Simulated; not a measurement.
# CH5NSi: results and run times by method

CH5NSi has 8 atoms, and is taken here as neutral and with spin multiplicity 1. A run at the r²SCAN-D4/def2-SVP level (71 basis functions) took 1.6 s, on 1 thread of an Arm Neoverse V1. Every run below took under ten seconds.

Neighbour distances: Si–C 1.76 Å, N–H 1.01 Å, C–H 1.08 Å. No bond of normal length joins CH2Si and NH3, which come within 3.06 Å. Single points, run with an electronic-structure code. Each run used 1 thread of an Arm Neoverse V1.
- r²SCAN-D4 (def2-SVP, 71 functions; no search from other starts): 1.6 s; energy −385.00393 hartree
- HF (STO-3G, 24 functions): 0.10 s; energy −379.48111 hartree

No ratio is drawn from the two times, since the runs differ in settings.

The r²SCAN-D4/def2-SVP run was launched with `dft run input.yaml --threads 1 --pin off --max-ram 2610MiB --events-out events.jsonl --progress --plain --runs-dir runs`.

Each time is the wall time of a single run on a shared host, where other jobs can slow it. The program was a development build of December 2026, and later builds may differ in speed. Unless noted, its times include a search for a lower state from other starts. The results hold for the settings shown, and need not be converged.
